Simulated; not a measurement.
The cost of calculations on MoSBr4

MoSBr4 has 6 atoms, and is taken here as neutral and with spin multiplicity 3, which need not be its ground state. A run at the PBE0-D4/def2-TZVP level (269 basis functions) took 38 s, on 4 threads of an Arm Neoverse V2.

Neighbour distances: Mo–Br 2.47 Å, Mo–S 2.09 Å. Single points, computed with an electronic-structure code. Settings: def2-TZVP (269 functions); unrestricted; no search from other starts; core potential. Each run used 4 threads of an Arm Neoverse V2.

Method     Energy (hartree)  Wall time  Notes
PBE-D4     −10761.57769      15 s       started from an earlier run
r²SCAN-D4  −10763.19697      41 s       started from an earlier run
PBE0-D4    −10761.88803      38 s

No ratio to PBE-D4 is drawn for r²SCAN-D4 or PBE0-D4, because of different settings or a start from an earlier run.

The PBE0-D4 run was launched with:
    dft run in.yaml --threads 4 --pin off --events-out ev --progress --plain --max-ram 4787MiB

Times are wall-clock times, each measured once on a shared host, where other jobs can slow it. The program was a development build of December 2026, and later builds may differ in speed. Results belong to these settings; their convergence is not shown here.
